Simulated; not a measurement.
# What PBE and MP2 cost for C2H4Na2O

C2H4Na2O has 9 atoms, and is taken here as neutral and with spin multiplicity 1. A run at the MP2/def2-QZVPP level (402 basis functions) took 33 s, on 4 threads of an Intel Xeon at 2.5 GHz (Skylake/Cascade Lake).

Neighbour distances include: Na–Na 3.15 Å, Na–O 2.36 Å, C–O 1.21 Å, C–C 1.49 Å. Single points, run with an electronic-structure code. Hardware for each run: 4 threads of an Intel Xeon at 2.5 GHz (Skylake/Cascade Lake).

| Method | Basis | Energy (hartree) | Correlation energy (hartree) | Wall time | Notes |
| --- | --- | --- | --- | --- | --- |
| LDA | def2-TZVPP | −475.51225 | – | 4.5 s |  |
| PBE-D4 | def2-TZVPP | −478.07356 | – | 8.0 s |  |
| r²SCAN-D4 | def2-TZVPP | −478.33176 | – | 12 s |  |
| B3LYP-D4 | def2-TZVPP | −478.52879 | – | 6.9 s |  |
| PBE0-D4 | def2-SVP (92 functions) | −477.81493 | – | 2.5 s |  |
| ωB97M-V | def2-TZVPP | −478.38455 | – | 13 s |  |
| B2PLYP | def2-TZVPP | −478.22429 | – | 11 s | 5 frozen orbitals |
| MP2 | def2-QZVPP (402 functions) | −477.72154 | −1.00383 | 33 s | 5 frozen orbitals |
| CCSD(T) | def2-TZVPP | −477.67692 | −0.98007 | 2.7 min | 5 frozen orbitals |

With matching settings and hardware, ωB97M-V/def2-TZVPP took about 1.7 times as long as PBE-D4/def2-TZVPP, B2PLYP/def2-TZVPP about 1.4 times and CCSD(T)/def2-TZVPP about 20 times. No ratio to PBE-D4/def2-TZVPP is drawn for PBE0-D4/def2-SVP or MP2/def2-QZVPP, since the runs differ in settings.

The MP2/def2-QZVPP run was launched with `dft run input.yaml --threads 4 --pin off --max-ram 10240MiB --backend cpu --events-out ev --progress --plain --runs-dir out`.

Each time is the wall time of a single run on a shared host, where other jobs can slow it. The program was a development build of December 2026, and later builds may differ in speed. Unless noted, its times include a search for a lower state from other starts. Results belong to these settings; their convergence is not shown here.
